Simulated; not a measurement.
# MgS at 2 levels of theory: results, times and hardware

The system is a periodic cell of composition MgS. A run at the HSE06 level (128 atoms, 1×1×1 k mesh) took 2.1 min, on one NVIDIA GB300 GPU and 8 threads of an Arm Neoverse V2.

Cell: 128 atoms, space group F-43m, edges of 15.985 Å, angles of 60°, 22.56 Å³ per atom. Single points with forces, populations and analysis of states, run with an electronic-structure code. Settings: a 1×1×1 k mesh; no spin polarisation. Hardware for each run: one NVIDIA GB300 GPU and 8 threads of an Arm Neoverse V2.
- r²SCAN (plane waves to 500 eV with PAW): 14 s; gap 4.17 eV
- HSE06 (plane waves to 420 eV with PAW): 2.1 min; gap 4.56 eV

No cost ratio is given, since the runs differ in settings.

Times are wall-clock times, each measured once on a host shared with other jobs, which makes it rough. Other jobs may have used the GPU too. The times of the program are those of a development build of December 2026. Gaps are read on the k mesh, which can miss the band edges. The results hold for the settings shown, and need not be converged.
